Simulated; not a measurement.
How long does r²SCAN take for C3H7Be?

C3H7Be (SMILES [BeH][CH]CC) has 11 atoms, and is taken here as neutral and with spin multiplicity 2. A run at the r²SCAN-D4/def2-SVP level (86 basis functions) needed 1.6 s, on 2 threads of an Intel Xeon Platinum 8488C (Sapphire Rapids). Every run below took under ten seconds.

Neighbour distances: C–C 1.49 to 1.52 Å, Be–C 1.66 Å, C–H 1.09 to 1.10 Å, Be–H 1.28 Å. Single points, run with an electronic-structure code. Settings: unrestricted. Hardware for each run: 2 threads of an Intel Xeon Platinum 8488C (Sapphire Rapids).

Method     Basis                    Energy (hartree)  Wall time  Notes
r²SCAN-D4  def2-SVP (86 functions)  −133.01322        1.6 s      no search from other starts
HF         STO-3G (27 functions)    −130.67956        0.14 s

No cost ratio is given, since the runs differ in settings.

The r²SCAN-D4/def2-SVP run was launched with:
    dft run input.yaml --threads 2 --pin off --max-ram 4350MiB --events-out events.jsonl --progress --plain --runs-dir runs

Each time is the wall time of a single run on a host shared with other jobs, which makes it rough. The program was a development build of December 2026, and later builds may differ in speed. Unless noted, its times include a search for a lower state from other starts. The results hold for the settings shown, and need not be converged.
